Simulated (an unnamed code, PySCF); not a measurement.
# What BLYP and CCSD(T) cost for C3H8OS

C3H8OS (SMILES COCSC) has 13 atoms, and is taken here as neutral and with spin multiplicity 1. A run at the CCSD(T)/def2-TZVPP level (278 basis functions) took 4.4 min in the unnamed code, on 4 threads of an Arm Neoverse V1.

Neighbour distances: C–S 1.80 to 1.81 Å, C–O 1.39 to 1.41 Å, C–H 1.09 to 1.10 Å. Single points, computed with the unnamed code. Each one ran with 4 threads of an Arm Neoverse V1.

| Method | Basis | Energy (hartree) | Correlation energy (hartree) | HOMO–LUMO gap (eV) | Dipole (D) | Wall time | Notes |
| --- | --- | --- | --- | --- | --- | --- | --- |
| BLYP-D4 | def2-TZVPP (278 functions) | −592.55582 | – | 5.27 | – | 2.3 s |  |
| revPBE-D4 | def2-TZVPP (278 functions) | −592.51830 | – | 5.38 | – | 2.3 s |  |
| B97M-V | def2-TZVPP (278 functions) | −592.49800 | – | 5.93 | – | 10 s |  |
| r²SCAN-D4 | def2-TZVPP (278 functions) | −592.48349 | – | 5.94 | 0.56 | 6.0 s | also forces |
| HSE06-D4 | def2-TZVPP (278 functions) | −592.24414 | – | 6.76 | – | 3.9 s |  |
| LC-ωPBE | def2-TZVPP (278 functions) | −592.39255 | – | 12.57 | – | 3.0 s |  |
| PBE0-D4 | def2-TZVPP (278 functions) | −592.26296 | – | 7.54 | – | 3.5 s |  |
| PBE-QIDH | def2-TZVPP (278 functions) | −592.14285 | – | – | – | 7.0 s | 9 frozen orbitals |
| MP2 | def2-QZVPP (538 functions) | −591.75407 | −1.01121 | – | – | 31 s | 9 frozen orbitals |
| RPA@PBE | def2-TZVPP (278 functions) | −592.22246 | −1.55849 | – | – | 6.5 s | 9 frozen orbitals |
| CCSD(T) | def2-TZVPP (278 functions) | −591.75650 | −1.03426 | – | – | 4.4 min | 9 frozen orbitals |

At the same numerical settings on the same kind of machine, PBE-QIDH/def2-TZVPP took about 3.0 times as long as BLYP-D4/def2-TZVPP, RPA@PBE/def2-TZVPP about 2.8 times and CCSD(T)/def2-TZVPP about 120 times. No ratio to BLYP-D4/def2-TZVPP is drawn for r²SCAN-D4/def2-TZVPP or MP2/def2-QZVPP, since the runs differ in settings.

Neighbour distances: C–S 1.80 to 1.81 Å, C–O 1.39 to 1.41 Å, C–H 1.09 to 1.10 Å. Single points with forces, run with PySCF 2.14.0. Hardware for each run: 1 thread of an Intel Xeon at 2.7 GHz.

| Method | Basis | Energy (hartree) | HOMO–LUMO gap (eV) | Dipole (D) |
| --- | --- | --- | --- | --- |
| r²SCAN | 6-31G** (114 functions) | −592.37127 | 6.17 | 0.68 |
| HF | def2-SVP (114 functions) | −590.35827 | 14.24 | 0.31 |
| PBE0 | def2-SVP (114 functions) | −591.89343 | 8.10 | 0.40 |

The CCSD(T)/def2-TZVPP run was launched with `dft run in.yaml --threads 4 --pin off --events-out ev --progress --plain --max-ram 10444MiB`.

Times are wall-clock times, each measured once on a shared host, where other jobs can slow it. The times of the unnamed code are those of a development build of December 2026. Unless noted, its times include a search for a lower state from other starts. The results hold for the settings shown, and need not be converged.
